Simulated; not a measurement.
# What r²SCAN and CCSD(T) cost for CH2AgBrGe

CH2AgBrGe (SMILES [CH2]=[Ge]([Br])[Ag]) has 6 atoms, and is taken here as neutral and with spin multiplicity 1. A run at the CCSD(T)/def2-SVP level (119 basis functions) needed 34 s, on 2 threads of an Arm Neoverse V1. Every run below took under a minute.

Neighbour distances: Ag–Ge 2.43 Å, Ge–Br 2.33 Å, Ge–C 1.78 Å, C–H 1.09 Å. Single points, computed with an electronic-structure code. Settings: core potential. Hardware for each run: 2 threads of an Arm Neoverse V1.
- MP2 (def2-TZVPP, 211 functions; 19 frozen orbitals): 7.8 s; energy −4834.32142 hartree, correlation energy −1.36477 hartree
- CCSD(T) (def2-SVP, 119 functions; 19 frozen orbitals): 34 s; energy −4833.25069 hartree, correlation energy −0.95483 hartree

No cost ratio is given, since the runs differ in settings.

Another geometry was used too. Neighbour distances: Ag–Ge 2.45 Å, Ge–Br 2.34 Å, Ge–C 1.82 Å, C–H 1.08 Å. Single point, computed with an electronic-structure code. Settings: def2-SVP (119 functions); no search from other starts; core potential. r²SCAN-D4 took 2.7 s on 2 threads of an Arm Neoverse V1. Result: energy −4836.84728 hartree.

The CCSD(T)/def2-SVP run was launched with `dft run input.yaml --threads 2 --pin off --max-ram 4350MiB --events-out events.jsonl --progress --plain --runs-dir runs`.

Each time is the wall time of a single run on a shared host, where other jobs can slow it. The program was a development build of December 2026, and later builds may differ in speed. Unless noted, its times include a search for a lower state from other starts. The results hold for the settings shown, and need not be converged.
